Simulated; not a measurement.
C3H9MnN6S3 at 5 levels of theory: results, times and hardware

C3H9MnN6S3 has 22 atoms, and is taken here as neutral and with spin multiplicity 1. A run at the LC-ωPBE/def2-TZVP level (489 basis functions) finished in 4.8 s, on one NVIDIA H100 GPU and 2 threads of an AMD EPYC 7R13 (Zen 3), building on an earlier run. Every run below took under ten seconds.

Neighbour distances: Mn–N 1.91 to 2.10 Å, C–S 1.64 Å, C–N 1.20 Å, N–H 1.03 Å. Single points, computed with an electronic-structure code. Settings: def2-TZVP (489 functions); no search from other starts; density fitting; started from an earlier run. Hardware for each run: one NVIDIA H100 GPU and 2 threads of an AMD EPYC 7R13 (Zen 3).

Method      Energy (hartree)  HOMO–LUMO gap (eV)  Wall time
PBE-D4      −2792.94044       –                   3.2 s
r²SCAN-D4   −2793.82526       0.06                4.7 s
LC-ωPBE     −2793.24463       6.56                4.8 s
r²SCAN0-D4  −2793.65391       2.54                5.5 s
ωB97X-V     −2793.63766       6.41                8.5 s

No ratio to PBE-D4 is drawn for the higher levels, because of a start from an earlier run.

The LC-ωPBE run was launched with:
    dft run in.yaml --threads 2 --pin off --events-out ev --progress --plain --max-ram 22528MiB --backend cuda --devices 0, --max-vram 18GiB

Times are wall-clock times, each measured once on a shared host, where other jobs can slow it. Other jobs may have used the GPU too. The program was a development build of December 2026, and later builds may differ in speed. Results belong to these settings; their convergence is not shown here.
